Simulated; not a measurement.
# The cost of calculations on C2H2BrFO

C2H2BrFO (SMILES FC1OC1Br) has 7 atoms, and is taken here as neutral and with spin multiplicity 1. A run at the CCSD(T)/def2-TZVPP level (200 basis functions) finished in 39 s, on 4 threads of an Intel Xeon Platinum 8488C (Sapphire Rapids).

Neighbour distances include: C–Br 1.91 Å, C–F 1.34 Å, C–O 1.39 to 1.41 Å, C–C 1.45 Å. Single points, run with an electronic-structure code. Each run used 4 threads of an Intel Xeon Platinum 8488C (Sapphire Rapids).

| Method | Basis | Energy (hartree) | Correlation energy (hartree) | HOMO–LUMO gap (eV) | Dipole (D) | Wall time | Notes |
| --- | --- | --- | --- | --- | --- | --- | --- |
| LDA | def2-TZVPP (200 functions) | −2821.27685 | – | 5.68 | – | 0.50 s |  |
| revPBE-D4 | def2-TZVPP (200 functions) | −2826.41961 | – | 5.76 | – | 0.75 s |  |
| B97M-V | def2-TZVPP (200 functions) | −2826.17843 | – | 6.46 | – | 2.7 s |  |
| r²SCAN-D4 | def2-TZVPP (200 functions) | −2826.56394 | – | 6.28 | 0.88 | 1.7 s | also forces |
| HSE06-D4 | def2-TZVPP (200 functions) | −2826.13418 | – | 7.31 | – | 1.4 s |  |
| LC-ωPBE | def2-TZVPP (200 functions) | −2826.19412 | – | 13.26 | – | 1.1 s |  |
| PBE0-D4 | def2-TZVPP (200 functions) | −2826.14127 | – | 8.10 | – | 1.1 s |  |
| B2PLYP | def2-TZVPP (200 functions) | −2826.14483 | – | – | – | 2.2 s | 13 frozen orbitals |
| MP2 | def2-QZVPP (377 functions) | −2825.18834 | −1.46006 | – | – | 8.5 s | 13 frozen orbitals |
| RPA@PBE | def2-TZVPP (200 functions) | −2825.23607 | −1.63256 | – | – | 2.0 s | 13 frozen orbitals |
| CCSD(T) | def2-TZVPP (200 functions) | −2824.80118 | −1.13334 | – | – | 39 s | 13 frozen orbitals |

On like hardware and at like settings, B2PLYP/def2-TZVPP took about 0.81 times as long as B97M-V/def2-TZVPP, RPA@PBE/def2-TZVPP about 0.76 times and CCSD(T)/def2-TZVPP about 15 times. A ratio under one can come from fewer iterations or a quieter host. No ratio to B97M-V/def2-TZVPP is drawn for MP2/def2-QZVPP, since the runs differ in settings.

The CCSD(T)/def2-TZVPP run was launched with `dft run in.yaml --threads 4 --pin off --events-out ev --progress --plain --max-ram 10444MiB`.

Times are wall-clock times, each measured once on a shared host, where other jobs can slow it. The times of the program are those of a development build of December 2026. Unless noted, its times include a search for a lower state from other starts. The results hold for the settings shown, and need not be converged.
